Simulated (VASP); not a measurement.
# What PBE and r²SCAN cost for HfS2O

The system is a slab of composition HfS2O. A run at the r²SCAN-D3(BJ) level (4 atoms, 9×9×1 k mesh) finished in 37 min in VASP, with 1 MPI rank on an Intel Xeon.

Cell: 4 atoms, edges of 3.618, 3.618 and 18.411 Å, angles of 90°, 90° and 120°. Single points with forces, stress and populations, computed with VASP 6.6.1. Settings: a 9×9×1 k mesh; spin-polarised. Each run used 1 MPI rank on an Intel Xeon.
- PBE-D3(BJ) (plane waves to 520 eV with PAW (Hf_pv, O, S)): 12 min; gap 1.29 eV, largest force 0.860 eV/Å
- r²SCAN-D3(BJ) (plane waves to 580 eV with PAW (Hf_pv, O, S)): 37 min; gap 1.59 eV, largest force 1.227 eV/Å

No ratio is drawn from the two times, since the runs differ in settings. The forces show that the atoms are well away from equilibrium. The time of r²SCAN-D3(BJ) includes a first step with PBE, which took 13 min.

Each step of the r²SCAN-D3(BJ) run was launched with `mpirun -np 1 vasp_std > vasp.out`.

Each time is the wall time of a single run on a host shared with other jobs, which makes it rough. Gaps lie between the cell's highest filled and lowest empty level on the k mesh. Results belong to these settings; their convergence is not shown here.
